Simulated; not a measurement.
# What PBE and r²SCAN cost for Ca4IrN4

The system is a periodic cell of composition Ca4IrN4. A run at the r²SCAN level (18 atoms, 6×6×4 k mesh) took 5.9 min, on 2 threads of an Intel Xeon 6975P-C (Granite Rapids). Every run below took under ten minutes.

Cell: 18 atoms, space group P-1, edges of 5.990, 6.153 and 8.383 Å, angles of 88.8°, 72.3° and 70.3°, 15.33 Å³ per atom. Single points with forces, stress, populations and field gradients, run with an electronic-structure code. Settings: a 6×6×4 k mesh; spin-polarised. Hardware for each run: 2 threads of an Intel Xeon 6975P-C (Granite Rapids).

| Method | Basis | Gap (eV) | Pressure (GPa) | Largest force (eV/Å) | Net moment (μB) | Wall time | Notes |
| --- | --- | --- | --- | --- | --- | --- | --- |
| PBE | PAW, 420 eV | none | −0.6 | 0.243 | 0.00 | 2.9 min |  |
| r²SCAN | PAW, 500 eV | none | −2.4 | 0.538 | 1.35 | 5.9 min | also fields on a grid |

No cost ratio is given, since the runs differ in settings.

The r²SCAN run was launched with `dft run input.yaml --threads 2 --pin off --max-ram 5120MiB --backend cpu --events-out ev --progress --plain --runs-dir out`.

Each time is the wall time of a single run on a shared host, where other jobs can slow it. The program was a development build of December 2026, and later builds may differ in speed. With spin, its times can include a search for a lower state. Some runs may not have reached the lowest state. The results hold for the settings shown, and need not be converged.
